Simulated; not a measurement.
# What PBE and RPA@PBE cost for K4Bi2

K4Bi2 has 6 atoms, and is taken here with a charge of +1 and with spin multiplicity 2. A run at the RPA@PBE/def2-TZVP level (232 basis functions) finished in 31 s, on 4 threads of an Arm Neoverse V1, building on an earlier run.

Neighbour distances: Bi–Bi 2.76 Å, K–Bi 3.51 to 3.76 Å, K–K 4.54 to 4.95 Å. Single points, run with an electronic-structure code. Settings: def2-TZVP (232 functions); unrestricted; no search from other starts; core potential; started from an earlier run. Each run used 4 threads of an Arm Neoverse V1.

| Method | Energy (hartree) | Correlation energy (hartree) | Wall time | Notes |
| --- | --- | --- | --- | --- |
| PBE-D4 | −2828.10952 | – | 44 s | also forces |
| B97M-V | −2828.28192 | – | 3.2 min |  |
| r²SCAN-D4 | −2828.96697 | – | 38 s |  |
| B3LYP-D4 | −2829.12415 | – | 42 s |  |
| BHLYP-D4 | −2828.72391 | – | 46 s |  |
| PBE0-D4 | −2828.24206 | – | 42 s |  |
| MP2 | −2825.19140 | −1.45925 | 24 s | 28 frozen orbitals |
| RPA@PBE | −2825.72131 | −2.08087 | 31 s | 28 frozen orbitals |

No ratio to PBE-D4 is drawn for the higher levels, since the runs differ in settings. ⟨S²⟩ of the unrestricted determinant reaches 2.37, against 0.75 for a pure spin state.

The RPA@PBE run was launched with `dft run in.yaml --threads 4 --pin off --events-out ev --progress --plain --max-ram 4787MiB`.

Each time is the wall time of a single run on a shared host, where other jobs can slow it. The program was a development build of December 2026, and later builds may differ in speed. Results belong to these settings; their convergence is not shown here.
